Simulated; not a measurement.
# Timings for C3H7AlBN: r²SCAN, CCSD(T) and more

C3H7AlBN (SMILES B[CH2][AlH][CH2]C#N) has 13 atoms, and is taken here as neutral and with spin multiplicity 1. A run at the CCSD(T)/def2-SVP level (123 basis functions) needed 7.2 s, on 2 threads of an Intel Xeon 6975P-C (Granite Rapids).

Neighbour distances include: Al–C 1.97 to 1.99 Å, C–N 1.16 Å, C–C 1.44 Å, B–C 1.53 Å. Single points, run with an electronic-structure code. Each one ran with 2 threads of an Intel Xeon 6975P-C (Granite Rapids).
- MP2 (def2-TZVPP, 295 functions; 10 frozen orbitals): 6.0 s; energy −439.66105 hartree, correlation energy −0.86469 hartree
- CCSD(T) (def2-SVP, 123 functions; 10 frozen orbitals): 7.2 s; energy −439.28128 hartree, correlation energy −0.79184 hartree

No cost ratio is given, since the runs differ in settings.

Another geometry was used too. Neighbour distances include: Al–C 2.00 to 2.02 Å, C–N 1.15 Å, C–C 1.43 Å, B–C 1.53 Å. Single point, computed with an electronic-structure code. Settings: def2-SVP (123 functions); no search from other starts. r²SCAN-D4 took 1.3 s on 2 threads of an Intel Xeon 6975P-C (Granite Rapids). Result: energy −440.15219 hartree, HOMO–LUMO gap 4.43 eV.

The CCSD(T)/def2-SVP run was launched with `dft run input.yaml --threads 2 --pin off --max-ram 5220MiB --events-out events.jsonl --progress --plain --runs-dir runs`.

Times are wall-clock times, each measured once on a host shared with other jobs, which makes it rough. The times of the program are those of a development build of December 2026. Unless noted, its times include a search for a lower state from other starts. The results hold for the settings shown, and need not be converged.
